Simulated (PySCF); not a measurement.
# C5H7Ce at 2 levels of theory: results, times and hardware

C5H7Ce has 13 atoms, and is taken here with a charge of −1 and with spin multiplicity 1. A run at the TPSSh level (136 basis functions) needed 24 s in PySCF, on 4 threads of an Intel Xeon at 2.5 GHz (Skylake/Cascade Lake), building on an earlier run. Every run below took under a minute.

Neighbour distances: Ce–C 3.02 to 3.03 Å, C–C 1.41 to 1.42 Å, Ce–H 2.41 Å, C–H 1.09 Å. Single points with forces, computed with PySCF 2.14.0. Settings: Ce lcecp-0-SVP with ECP48, C def2-SVP, H def2-SVP (136 functions); density fitting; 2 f electrons in the core, outside the multiplicity; started from an earlier run. Each one ran with 4 threads of an Intel Xeon at 2.5 GHz (Skylake/Cascade Lake).
- revPBE: 18 s; energy −221.24871 hartree, HOMO–LUMO gap 2.39 eV
- TPSSh: 24 s; energy −221.29759 hartree, HOMO–LUMO gap 3.28 eV

No ratio is drawn from the two times, because of a start from an earlier run.

The TPSSh run was launched with `OMP_NUM_THREADS=4 python run.py`.

Times are wall-clock times, each measured once on a host shared with other jobs, which makes it rough. The results hold for the settings shown, and need not be converged.
